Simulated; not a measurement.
# The cost of calculations on CuGaP2H5

CuGaP2H5 has 9 atoms, and is taken here with a charge of +1 and with spin multiplicity 1. A run at the r²SCAN-D4/def2-SVP level (124 basis functions) finished in 3.3 s, on 2 threads of an Arm Neoverse V1. Every run below took under a minute.

Neighbour distances: Cu–P 2.33 Å, P–P 2.16 Å, Cu–H 1.58 Å, P–H 1.39 to 1.40 Å. No bond of normal length joins CuP2H5 and Ga, which come within 2.45 Å. Single points, run with an electronic-structure code. Each run used 2 threads of an Arm Neoverse V1.
- r²SCAN-D4 (def2-SVP, 124 functions; no search from other starts): 3.3 s; energy −4250.07989 hartree
- HF (STO-3G, 59 functions): 19 s; energy −4197.61998 hartree

No cost ratio is given, since the runs differ in settings.

The r²SCAN-D4/def2-SVP run was launched with `dft run input.yaml --threads 2 --pin off --max-ram 4350MiB --events-out events.jsonl --progress --plain --runs-dir runs`.

Each time is the wall time of a single run on a shared host, where other jobs can slow it. The times of the program are those of a development build of December 2026. Unless noted, its times include a search for a lower state from other starts. The results hold for the settings shown, and need not be converged.
